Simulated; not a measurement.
# SiN2H6Cl: results and run times by method

SiN2H6Cl has 10 atoms, and is taken here with a charge of +1 and with spin multiplicity 1. A run at the r²SCAN-D4/def2-SVP level (94 basis functions) took 1.5 s, on 1 thread of an Intel Xeon 6975P-C (Granite Rapids). Every run below took under ten seconds.

Neighbour distances include: Si–Cl 2.60 Å, Si–N 1.68 Å, Cl–H 1.28 Å, Si–H 1.44 Å. Single points, run with an electronic-structure code. Hardware for each run: 1 thread of an Intel Xeon 6975P-C (Granite Rapids).

| Method | Basis | Energy (hartree) | HOMO–LUMO gap (eV) | Wall time | Notes |
| --- | --- | --- | --- | --- | --- |
| r²SCAN-D4 | def2-SVP (94 functions) | −862.16942 | 6.03 | 1.5 s | no search from other starts |
| HF | STO-3G (34 functions) | −851.00180 | – | 0.14 s |  |

No cost ratio is given, since the runs differ in settings.

The r²SCAN-D4/def2-SVP run was launched with `dft run input.yaml --threads 1 --pin off --max-ram 2610MiB --events-out events.jsonl --progress --plain --runs-dir runs`.

Times are wall-clock times, each measured once on a shared host, where other jobs can slow it. The program was a development build of December 2026, and later builds may differ in speed. Unless noted, its times include a search for a lower state from other starts. Results belong to these settings; their convergence is not shown here.
